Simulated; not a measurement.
# Timings for NiHTe: PBE and r²SCAN

The system is a crystal of composition NiHTe. A run at the r²SCAN level (3 atoms, 10×10×12 k mesh) finished in 29 s, on 1 thread of an Intel Xeon at 2.5 GHz (Skylake/Cascade Lake).

Cell: 3 atoms, space group P4/mmm, edges of 3.736, 3.736 and 3.144 Å, angles of 90°, 14.63 Å³ per atom. Single points with forces and stress, run with an electronic-structure code. Settings: a 10×10×12 k mesh; no spin polarisation. Each one ran with 1 thread of an Intel Xeon at 2.5 GHz (Skylake/Cascade Lake).

| Method | Basis | Gap (eV) | Pressure (GPa) | Wall time | Notes |
| --- | --- | --- | --- | --- | --- |
| PBE | PAW, 420 eV | none | 0.0 | 1.7 min | also bands on a path, DOS, Bader charges, populations and fields on a grid |
| r²SCAN | PAW, 500 eV | none | −1.9 | 29 s |  |

No ratio is drawn from the two times, since the runs differ in settings.

The r²SCAN run was launched with `dft run input.yaml --threads 1 --pin off --max-ram 2560MiB --backend cpu --events-out ev --progress --plain --runs-dir out`.

Times are wall-clock times, each measured once on a host shared with other jobs, which makes it rough. The program was a development build of December 2026, and later builds may differ in speed. Results belong to these settings; their convergence is not shown here.
